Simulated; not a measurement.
# What HF and r²SCAN cost for C4H4N2OSe

C4H4N2OSe (SMILES C=Nc1n[se]cc1O) has 12 atoms, and is taken here as neutral and with spin multiplicity 1. A run at the r²SCAN-D4/def2-SVP level (150 basis functions) needed 2.2 s, on 4 threads of an Arm Neoverse V1. Every run below took under ten seconds.

Neighbour distances include: N–Se 1.77 Å, C–Se 1.85 Å, C–O 1.35 Å, C–N 1.26 to 1.37 Å. Single points, run with an electronic-structure code. Each one ran with 4 threads of an Arm Neoverse V1.

| Method | Basis | Energy (hartree) | Wall time | Notes |
| --- | --- | --- | --- | --- |
| r²SCAN-D4 | def2-SVP (150 functions) | −2740.32145 | 2.2 s | no search from other starts |
| HF | STO-3G (57 functions) | −2706.72692 | 0.30 s |  |

No cost ratio is given, since the runs differ in settings.

The r²SCAN-D4/def2-SVP run was launched with `dft run input.yaml --threads 4 --pin off --max-ram 7830MiB --events-out events.jsonl --progress --plain --runs-dir runs`.

Times are wall-clock times, each measured once on a host shared with other jobs, which makes it rough. The times of the program are those of a development build of December 2026. Unless noted, its times include a search for a lower state from other starts. The results hold for the settings shown, and need not be converged.
